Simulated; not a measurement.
C16H8ClCoN8 at 6 levels of theory: results, times and hardware

C16H8ClCoN8 has 34 atoms, and is taken here with a charge of −1 and with spin multiplicity 2. A run at the B3LYP-D4/def2-TZVP level (874 basis functions) finished in 21 s, on one NVIDIA H100 GPU and 2 threads of an AMD EPYC 7R13 (Zen 3), building on an earlier run. Every run below took under a minute.

Neighbour distances include: Co–Cl 2.18 Å, Co–N 1.90 Å, C–N 1.32 to 1.38 Å, C–C 1.37 to 1.45 Å. Single points, computed with an electronic-structure code. Settings: def2-TZVP (874 functions); unrestricted; no search from other starts; density fitting. Hardware for each run: one NVIDIA H100 GPU and 2 threads of an AMD EPYC 7R13 (Zen 3).

Method      Energy (hartree)  Wall time  Notes
LDA         −2883.20072       18 s       started from an earlier run
PBE-D4      −2894.58528       15 s       started from an earlier run
r²SCAN-D4   −2895.58338       18 s       started from an earlier run
B3LYP-D4    −2896.26607       21 s       started from an earlier run
PBE0-D4     −2894.58807       21 s
r²SCANh-D4  −2895.47944       39 s       started from an earlier run

No ratio to PBE-D4 is drawn for the higher levels, because of different settings or a start from an earlier run.

The B3LYP-D4 run was launched with:
    dft run in.yaml --threads 2 --pin off --events-out ev --progress --plain --max-ram 32768MiB --backend cuda --devices 0, --max-vram 18GiB

Times are wall-clock times, each measured once on a shared host, where other jobs can slow it. Other jobs may have used the GPU too. The program was a development build of December 2026, and later builds may differ in speed. Results belong to these settings; their convergence is not shown here.
